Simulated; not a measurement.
# How long does HSE06 take for LiBTe2?

The system is a crystal of composition LiBTe2. A run at the HSE06 level (4 atoms, 4×4×4 k mesh) took 3.0 min, on 2 threads of an Arm Neoverse N1. Every run below took under five minutes.

Cell: 4 atoms, space group P-4m2, edges of 3.814, 3.814 and 6.428 Å, angles of 90°, 23.38 Å³ per atom. Single points with forces, stress and bands on a path, computed with an electronic-structure code. Settings: no spin polarisation. Each one ran with 2 threads of an Arm Neoverse N1.
- PBE (plane waves to 420 eV with PAW; 6×6×4 mesh; also fields on a grid): 15 s; gap 0.18 eV, pressure 0.4 GPa, largest force 0.032 eV/Å
- r²SCAN (plane waves to 500 eV with PAW; 6×6×4 mesh; also fields on a grid): 18 s; gap 0.40 eV, pressure 0.0 GPa, largest force 0.000 eV/Å
- HSE06 (plane waves to 420 eV with PAW; 4×4×4 mesh; also fields on a grid): 3.0 min; gap 0.91 eV, pressure −0.7 GPa, largest force 0.180 eV/Å
- PBE0 (plane waves to 420 eV with PAW; 4×4×4 mesh): 2.8 min; gap 1.59 eV, pressure −0.7 GPa, largest force 0.184 eV/Å

No ratio to PBE is drawn for r²SCAN, HSE06 or PBE0, since the runs differ in settings.

Starting cell: 4 atoms, space group P-4m2, edges of 3.828, 3.828 and 6.435 Å, angles of 90°, 23.57 Å³ per atom. Relaxations of cell and atoms, run with an electronic-structure code. Settings: a 6×6×4 k mesh; no spin polarisation. Hardware for each run: 2 threads of an Arm Neoverse N1.
- PBEsol (plane waves to 420 eV with PAW; also fields on a grid): 32 s; relaxed volume 22.72 Å³/atom, gap 0.18 eV
- r²SCAN (plane waves to 500 eV with PAW): 60 s; relaxed volume 23.38 Å³/atom, gap 0.40 eV

No cost ratio is given, since the runs differ in settings.

The HSE06 run was launched with `dft run input.yaml --threads 2 --pin off --max-ram 2211MiB --backend cpu --events-out ev --progress --plain --runs-dir out`.

Each time is the wall time of a single run on a shared host, where other jobs can slow it. The times of the program are those of a development build of December 2026. Gaps are read on the k mesh, which can miss the band edges. Results belong to these settings; their convergence is not shown here.
